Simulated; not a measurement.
# CH5BOSi: results and run times by method

CH5BOSi (SMILES B[SiH]1CO1) has 9 atoms, and is taken here as neutral and with spin multiplicity 1. A run at the CCSD(T)/def2-TZVPP level (205 basis functions) needed 56 s, on 2 threads of an Arm Neoverse V2. Every run below took under a minute.

Neighbour distances include: Si–O 1.68 Å, Si–C 1.84 Å, B–Si 1.97 Å, C–O 1.44 Å. Single points, computed with an electronic-structure code. Each run used 2 threads of an Arm Neoverse V2.

| Method | Basis | Energy (hartree) | Correlation energy (hartree) | HOMO–LUMO gap (eV) | Dipole (D) | Wall time | Notes |
| --- | --- | --- | --- | --- | --- | --- | --- |
| BLYP-D4 | def2-TZVPP (205 functions) | −430.64943 | – | 2.67 | – | 2.2 s |  |
| revPBE-D4 | def2-TZVPP (205 functions) | −430.60158 | – | 2.70 | – | 2.0 s |  |
| B97M-V | def2-TZVPP (205 functions) | −430.60107 | – | 3.03 | – | 9.0 s |  |
| r²SCAN-D4 | def2-TZVPP (205 functions) | −430.57951 | – | 3.08 | 1.40 | 4.6 s | also forces |
| BHLYP-D4 | def2-TZVPP (205 functions) | −430.61368 | – | 6.55 | – | 2.7 s |  |
| HSE06-D4 | def2-TZVPP (205 functions) | −430.38364 | – | 3.82 | – | 2.8 s |  |
| PBE0-D4 | def2-TZVPP (205 functions) | −430.39823 | – | 4.60 | – | 2.6 s |  |
| PBE-QIDH | def2-TZVPP (205 functions) | −430.28411 | – | – | – | 5.5 s | 8 frozen orbitals |
| MP2 | def2-QZVPP (391 functions) | −429.94360 | −0.66587 | – | – | 17 s | 8 frozen orbitals |
| RPA@PBE | def2-TZVPP (205 functions) | −430.26951 | −1.06207 | – | – | 6.5 s | 8 frozen orbitals |
| CCSD(T) | def2-TZVPP (205 functions) | −429.94785 | −0.68606 | – | – | 56 s | 8 frozen orbitals |

At the same numerical settings on the same kind of machine, PBE-QIDH/def2-TZVPP took about 2.5 times as long as BLYP-D4/def2-TZVPP, RPA@PBE/def2-TZVPP about 2.9 times and CCSD(T)/def2-TZVPP about 25 times. No ratio to BLYP-D4/def2-TZVPP is drawn for r²SCAN-D4/def2-TZVPP or MP2/def2-QZVPP, since the runs differ in settings.

The CCSD(T)/def2-TZVPP run was launched with `dft run in.yaml --threads 2 --pin off --events-out ev --progress --plain --max-ram 4352MiB`.

Times are wall-clock times, each measured once on a shared host, where other jobs can slow it. The times of the program are those of a development build of December 2026. Unless noted, its times include a search for a lower state from other starts. The results hold for the settings shown, and need not be converged.
